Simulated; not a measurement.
# Cr4N4 at 2 levels of theory: results, times and hardware

Cr4N4 has 8 atoms, and is taken here with a charge of +1 and with spin multiplicity 2. A run at the PBE0-D4/def2-TZVP level (304 basis functions) needed 1.7 min, on 4 threads of an Arm Neoverse V1, building on an earlier run. Every run below took under five minutes.

Neighbour distances: Cr–Cr 2.50 to 2.88 Å, Cr–N 1.65 to 2.56 Å, N–N 1.27 Å. Single points, computed with an electronic-structure code. Settings: def2-TZVP (304 functions); unrestricted; no search from other starts; started from an earlier run. Each one ran with 4 threads of an Arm Neoverse V1.

| Method | Energy (hartree) | Wall time |
| --- | --- | --- |
| PBE-D4 | −4395.74265 | 24 s |
| PBE0-D4 | −4395.66039 | 1.7 min |

No ratio is drawn from the two times, because of a start from an earlier run. ⟨S²⟩ of the unrestricted determinant reaches 7.04, against 0.75 for a pure spin state.

The PBE0-D4 run was launched with `dft run in.yaml --threads 4 --pin off --events-out ev --progress --plain --max-ram 6963MiB`.

Each time is the wall time of a single run on a shared host, where other jobs can slow it. The times of the program are those of a development build of December 2026. The results hold for the settings shown, and need not be converged.
